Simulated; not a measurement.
# Cu5Te: results and run times by method

Cu5Te has 6 atoms, and is taken here with a charge of −1 and with spin multiplicity 3, which need not be its ground state. A run at the PBE0-D4/def2-SVP level (181 basis functions) finished in 23 s, on 4 threads of an Arm Neoverse V1.

Neighbour distances: Cu–Te 2.52 to 2.58 Å, Cu–Cu 2.35 to 2.49 Å. Single points, computed with an electronic-structure code. Settings: def2-SVP (181 functions); unrestricted; no search from other starts; core potential. Hardware for each run: 4 threads of an Arm Neoverse V1.

| Method | Energy (hartree) | Wall time | Notes |
| --- | --- | --- | --- |
| PBE-D4 | −8468.44538 | 10 s | started from an earlier run |
| B97M-V | −8467.96961 | 49 s | started from an earlier run |
| PBE0-D4 | −8468.44866 | 23 s |  |

No ratio to PBE-D4 is drawn for B97M-V or PBE0-D4, because of different settings or a start from an earlier run. The highest filled level lies above zero in at least one run, where the extra charge is then held only by the finite basis.

The PBE0-D4 run was launched with `dft run in.yaml --threads 4 --pin off --events-out ev --progress --plain --max-ram 4787MiB`.

Each time is the wall time of a single run on a host shared with other jobs, which makes it rough. The program was a development build of December 2026, and later builds may differ in speed. The results hold for the settings shown, and need not be converged.
